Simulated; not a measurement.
# C4H2BrF2N: results and run times by method

C4H2BrF2N (SMILES N#CCC(Br)=C(F)F) has 10 atoms, and is taken here as neutral and with spin multiplicity 1. A run at the CCSD(T)/def2-SVP level (140 basis functions) finished in 62 s, on 4 threads of an Arm Neoverse N1. Every run below took under five minutes.

Neighbour distances include: C–Br 1.89 Å, C–F 1.31 to 1.32 Å, C–N 1.16 Å, C–C 1.34 to 1.51 Å. Single points, run with an electronic-structure code. Each run used 4 threads of an Arm Neoverse N1.
- MP2 (def2-TZVPP, 293 functions; 16 frozen orbitals): 14 s; energy −2980.07117 hartree, correlation energy −1.57828 hartree
- CCSD(T) (def2-SVP, 140 functions; 16 frozen orbitals): 62 s; energy −2979.02278 hartree, correlation energy −1.33325 hartree

No cost ratio is given, since the runs differ in settings.

Another geometry was used too. Neighbour distances include: C–Br 1.90 Å, C–F 1.32 to 1.33 Å, C–N 1.14 Å, C–C 1.33 to 1.50 Å. Single point, computed with an electronic-structure code. Settings: def2-SVP (140 functions); no search from other starts. r²SCAN-D4 took 3.3 s on 4 threads of an Arm Neoverse N1. Result: energy −2981.33380 hartree.

The CCSD(T)/def2-SVP run was launched with `dft run input.yaml --threads 4 --pin off --max-ram 7830MiB --events-out events.jsonl --progress --plain --runs-dir runs`.

Times are wall-clock times, each measured once on a shared host, where other jobs can slow it. The times of the program are those of a development build of December 2026. Unless noted, its times include a search for a lower state from other starts. Results belong to these settings; their convergence is not shown here.
